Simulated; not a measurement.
# Si3H3F2: results and run times by method

Si3H3F2 (SMILES F[SiH]=[SiH][SiH+]F) has 8 atoms, and is taken here with a charge of +1 and with spin multiplicity 3, which need not be its ground state. A run at the PBE0/def2-TZVPD level (236 basis functions) needed 78 s, on 1 thread of an AMD EPYC (Zen 3).

Neighbour distances: Si–Si 2.26 to 2.27 Å, Si–F 1.59 Å, Si–H 1.48 to 1.49 Å. Single point, run with an electronic-structure code. Settings: def2-TZVPD (236 functions); unrestricted. PBE0 took 78 s on 1 thread of an AMD EPYC (Zen 3). Result: energy −1069.22182 hartree.

Another geometry was used too. Neighbour distances: Si–Si 2.32 to 2.33 Å, Si–F 1.59 to 1.60 Å, Si–H 1.46 to 1.52 Å. Single point, run with an electronic-structure code. Settings: def2-SVP (97 functions); unrestricted; no search from other starts. r²SCAN-D4 took 12 s on 1 thread of an AMD EPYC (Zen 3). Result: energy −1069.02371 hartree.

The PBE0/def2-TZVPD run was launched with `dft run input.yaml --threads 1 --pin off --max-ram 2610MiB --events-out events.jsonl --progress --plain --runs-dir runs`.

Each time is the wall time of a single run on a host shared with other jobs, which makes it rough. The times of the program are those of a development build of December 2026. Unless noted, its times include a search for a lower state from other starts. Results belong to these settings; their convergence is not shown here.
